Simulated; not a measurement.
# C6H7B: results and run times by method

C6H7B (SMILES [CH2+][C-]1[C][CH+][BH2-][CH-][CH+]1) has 14 atoms, and is taken here as neutral and with spin multiplicity 1. A run at the CCSD(T)/def2-SVP level (133 basis functions) took 23 s, on 2 threads of an Intel Xeon Platinum 8488C (Sapphire Rapids). Every run below took under a minute.

Neighbour distances: C–C 1.23 to 1.46 Å, B–C 1.58 to 1.92 Å, C–H 1.08 to 1.10 Å, B–H 1.22 Å. Single points, run with an electronic-structure code. Each run used 2 threads of an Intel Xeon Platinum 8488C (Sapphire Rapids).
- MP2 (def2-TZVPP, 315 functions; 7 frozen orbitals): 15 s; energy −256.97698 hartree, correlation energy −1.05501 hartree
- CCSD(T) (def2-SVP, 133 functions; 7 frozen orbitals): 23 s; energy −256.60952 hartree, correlation energy −0.96995 hartree

No ratio is drawn from the two times, since the runs differ in settings.

Another geometry was used too. Neighbour distances: C–C 1.22 to 1.46 Å, B–C 1.57 to 1.98 Å, C–H 1.05 to 1.08 Å, B–H 1.18 Å. Single point, computed with an electronic-structure code. Settings: def2-SVP (133 functions); no search from other starts. r²SCAN-D4 took 2.5 s on 2 threads of an Intel Xeon Platinum 8488C (Sapphire Rapids). Result: energy −257.21585 hartree, HOMO–LUMO gap 3.66 eV.

The CCSD(T)/def2-SVP run was launched with `dft run input.yaml --threads 2 --pin off --max-ram 5220MiB --events-out events.jsonl --progress --plain --runs-dir runs`.

Each time is the wall time of a single run on a host shared with other jobs, which makes it rough. The program was a development build of December 2026, and later builds may differ in speed. Unless noted, its times include a search for a lower state from other starts. The results hold for the settings shown, and need not be converged.
